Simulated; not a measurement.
# How long does CCSD(T) take for CH4BrInO?

CH4BrInO (SMILES O[CH2][InH][Br]) has 8 atoms, and is taken here as neutral and with spin multiplicity 1. A run at the CCSD(T)/def2-TZVPP level (216 basis functions) took 3.1 min, on 4 threads of an Arm Neoverse V1. Every run below took under five minutes.

Neighbour distances include: In–Br 2.52 Å, In–C 2.17 Å, C–O 1.40 Å, In–H 1.71 Å. Single points, computed with an electronic-structure code. Settings: core potential. Each run used 4 threads of an Arm Neoverse V1.

| Method | Basis | Energy (hartree) | Correlation energy (hartree) | HOMO–LUMO gap (eV) | Dipole (D) | Wall time | Notes |
| --- | --- | --- | --- | --- | --- | --- | --- |
| LDA | def2-TZVPP (216 functions) | −2875.31078 | – | 3.29 | – | 1.2 s |  |
| BLYP-D4 | def2-TZVPP (216 functions) | −2880.06216 | – | 3.34 | – | 2.4 s |  |
| B97M-V | def2-TZVPP (216 functions) | −2879.62011 | – | 3.71 | – | 11 s |  |
| r²SCAN-D4 | def2-TZVPP (216 functions) | −2880.10072 | – | 3.90 | 3.27 | 5.5 s | also forces |
| HSE06-D4 | def2-TZVPP (216 functions) | −2879.67965 | – | 4.63 | – | 3.7 s |  |
| PBE0-D4 | def2-TZVPP (216 functions) | −2879.68250 | – | 5.38 | – | 3.4 s |  |
| ωB97X-V | def2-TZVPP (216 functions) | −2879.80952 | – | 9.41 | – | 8.0 s |  |
| PBE-QIDH | def2-TZVPP (216 functions) | −2879.14690 | – | – | – | 6.0 s | 15 frozen orbitals |
| MP2 | def2-QZVPP (405 functions) | −2878.33369 | −1.51712 | – | – | 19 s | 15 frozen orbitals |
| RPA@PBE | def2-TZVPP (216 functions) | −2878.17731 | −1.47912 | – | – | 6.0 s | 15 frozen orbitals |
| CCSD(T) | def2-TZVPP (216 functions) | −2877.78933 | −1.02883 | – | – | 3.1 min | 15 frozen orbitals |

With matching settings and hardware, PBE-QIDH/def2-TZVPP took about 5.0 times as long as LDA/def2-TZVPP, RPA@PBE/def2-TZVPP about 5.0 times and CCSD(T)/def2-TZVPP about 150 times. No ratio to LDA/def2-TZVPP is drawn for r²SCAN-D4/def2-TZVPP or MP2/def2-QZVPP, since the runs differ in settings.

The CCSD(T)/def2-TZVPP run was launched with `dft run in.yaml --threads 4 --pin off --events-out ev --progress --plain --max-ram 10444MiB`.

Each time is the wall time of a single run on a host shared with other jobs, which makes it rough. The times of the program are those of a development build of December 2026. Unless noted, its times include a search for a lower state from other starts. The results hold for the settings shown, and need not be converged.
